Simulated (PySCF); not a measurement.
# C6H10Se at 2 levels of theory: results, times and hardware

C6H10Se (SMILES CCC1=CC[Se]C1) has 17 atoms, and is taken here as neutral and with spin multiplicity 1. An NMR calculation at the PBE0/cc-pVDZ level (161 basis functions) finished in 22 s in PySCF, on 1 thread of an Arm Neoverse V1.

Neighbour distances: C–Se 1.97 to 1.98 Å, C–C 1.32 to 1.53 Å, C–H 1.08 to 1.09 Å. NMR calculations, computed with PySCF 2.14.0 (with in-house routines). Settings: density fitting. Hardware for each run: 1 thread of an Arm Neoverse V1.

| Method | Basis | Mean C shielding (ppm) | Mean H shielding (ppm) | HOMO–LUMO gap (eV) | Wall time | Notes |
| --- | --- | --- | --- | --- | --- | --- |
| BHandHLYP | pcSseg-1 (193 functions) | 117.1 | 28.93 | 8.46 | 28 s | continuum solvent, methanol |
| PBE0 | cc-pVDZ (161 functions) | 131.7 | 28.92 | 6.29 | 22 s |  |

No cost ratio is given, since the runs differ in settings.

Times are wall-clock times, each measured once on a host shared with other jobs, which makes it rough. Results belong to these settings; their convergence is not shown here.
